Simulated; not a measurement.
# The cost of calculations on MgGa30As32

The system is a supercell of composition MgGa30As32 with a charge of +1 per cell. A run at the HSE06 level (63 atoms, 1×1×1 shifted k mesh) took 98 s, on one NVIDIA GB200 GPU and 8 threads of an Arm Neoverse V2. Every run below took under five minutes.

Cell: 63 atoms, edges of 11.320 Å, angles of 90°, 23.02 Å³ per atom. Single points with forces, populations and analysis of states, computed with an electronic-structure code. Settings: a 1×1×1 shifted k mesh; spin-polarised; symmetry off. Each one ran with one NVIDIA GB200 GPU and 8 threads of an Arm Neoverse V2.
- r²SCAN (plane waves to 500 eV with PAW): 8.3 s; gap 0.17 eV, largest force 0.375 eV/Å, net moment 1.00 μB
- HSE06 (plane waves to 420 eV with PAW): 98 s; largest force 0.224 eV/Å

No ratio is drawn from the two times, since the runs differ in settings. At one k point in this cell, the results of HSE06 may be off.

The HSE06 run was launched with `dft run in.yaml --threads 8 --pin off --max-ram 118750MiB --runs-dir r --events-out ev --progress --plain --backend cuda --devices 0, --max-vram 170GiB`.

Times are wall-clock times, each measured once on a host shared with other jobs, which makes it rough. Other jobs may have used the GPU too. The program was a development build of December 2026, and later builds may differ in speed. With spin, its times can include a search for a lower state. Gaps lie between the cell's highest filled and lowest empty level on the k mesh. Results belong to these settings; their convergence is not shown here.
